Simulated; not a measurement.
# Timings for C4H5NO2S: r²SCAN, CCSD(T) and more

C4H5NO2S (SMILES NC(=O)C1SCC1=O) has 13 atoms, and is taken here as neutral and with spin multiplicity 1. A run at the CCSD(T)/def2-SVP level (141 basis functions) finished in 84 s, on 2 threads of an Arm Neoverse V1.

Neighbour distances include: C–S 1.85 Å, C–O 1.20 to 1.21 Å, C–N 1.36 Å, C–C 1.52 to 1.53 Å. Single points, computed with an electronic-structure code. Each run used 2 threads of an Arm Neoverse V1.

| Method | Basis | Energy (hartree) | Correlation energy (hartree) | HOMO–LUMO gap (eV) | Dipole (D) | Wall time | Notes |
| --- | --- | --- | --- | --- | --- | --- | --- |
| PBE0 | def2-SVPD (213 functions) | −757.92644 | – | 5.37 | 2.97 | 14 s | also forces |
| MP2 | def2-TZVPP (329 functions) | −757.70662 | −1.47110 | – | – | 22 s | 12 frozen orbitals |
| CCSD(T) | def2-SVP (141 functions) | −756.94430 | −1.26896 | – | – | 84 s | 12 frozen orbitals |

No ratio to PBE0/def2-SVPD is drawn for MP2/def2-TZVPP or CCSD(T)/def2-SVP, since the runs differ in settings.

Another geometry was used too. Neighbour distances include: C–S 1.83 to 1.84 Å, C–O 1.20 Å, C–N 1.35 Å, C–C 1.50 to 1.54 Å. Single point, computed with an electronic-structure code. Settings: def2-SVP (141 functions); no search from other starts. r²SCAN-D4 took 4.5 s on 2 threads of an Arm Neoverse V1. Result: energy −758.21138 hartree, HOMO–LUMO gap 3.48 eV.

The CCSD(T)/def2-SVP run was launched with `dft run input.yaml --threads 2 --pin off --max-ram 5220MiB --events-out events.jsonl --progress --plain --runs-dir runs`.

Times are wall-clock times, each measured once on a host shared with other jobs, which makes it rough. The times of the program are those of a development build of December 2026. Unless noted, its times include a search for a lower state from other starts. Results belong to these settings; their convergence is not shown here.
